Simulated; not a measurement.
What PBE and r²SCAN cost for GaBi2Sb3S

The system is a crystal of composition GaBi2Sb3S. A run at the r²SCAN level (7 atoms, 6×6×6 k mesh) needed 70 s, on 1 thread of an Arm Neoverse V1.

Starting cell: 7 atoms, space group P-62m, edges of 6.599, 6.599 and 5.376 Å, angles of 90°, 90° and 120°, 28.96 Å³ per atom. Relaxation of cell and atoms, computed with an electronic-structure code. Settings: plane waves to 420 eV with PAW; a 2×2×2 k mesh; no spin polarisation. PBE took 63 s on 1 thread of an Arm Neoverse V1. Result: relaxed volume 43.98 Å³/atom, no gap.

Another cell: 7 atoms, space group P-62m, edges of 6.404, 6.404 and 5.385 Å, angles of 90°, 90° and 120°, 27.32 Å³ per atom. Single point with forces and stress, computed with an electronic-structure code. Settings: plane waves to 500 eV with PAW; a 6×6×6 k mesh; no spin polarisation. r²SCAN took 70 s on 1 thread of an Arm Neoverse V1. Result: no gap, pressure −1.2 GPa, largest force 0.132 eV/Å.

The r²SCAN run was launched with:
    dft run input.yaml --threads 1 --pin off --max-ram 2560MiB --backend cpu --events-out ev --progress --plain --runs-dir out

Each time is the wall time of a single run on a host shared with other jobs, which makes it rough. The times of the program are those of a development build of December 2026. The 2×2×2 mesh is coarse, and a denser one would cost more. Results belong to these settings; their convergence is not shown here.
